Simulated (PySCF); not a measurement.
# What KT3 and PBE0 cost for C6H10OS

C6H10OS (SMILES CCC1=CCCS1=O) has 18 atoms, and is taken here as neutral and with spin multiplicity 1. A run at the PBE0/def2-SVP level (166 basis functions) took 12 s in PySCF, on 1 thread of an Arm Neoverse V2. Every run below took under a minute.

Neighbour distances: S–O 1.47 Å, C–S 1.83 to 1.86 Å, C–C 1.32 to 1.53 Å, C–H 1.08 to 1.09 Å. Single point, computed with PySCF 2.14.0 (with in-house routines). Settings: def2-SVP (166 functions); density fitting; continuum solvent, chloroform. PBE0 took 12 s on 1 thread of an Arm Neoverse V2. Result: energy −707.16149 hartree, HOMO–LUMO gap 6.29 eV, dipole 4.73 D.

The geometry is the same as above. NMR calculation, run with PySCF 2.14.0 (with in-house routines). Settings: pcSseg-1 (193 functions); density fitting; continuum solvent, chloroform. KT3 took 22 s on 1 thread of an Arm Neoverse V2. Result: mean C shielding 112.8 ppm, mean H shielding 28.89 ppm, HOMO–LUMO gap 4.10 eV.

Times are wall-clock times, each measured once on a shared host, where other jobs can slow it. Results belong to these settings; their convergence is not shown here.
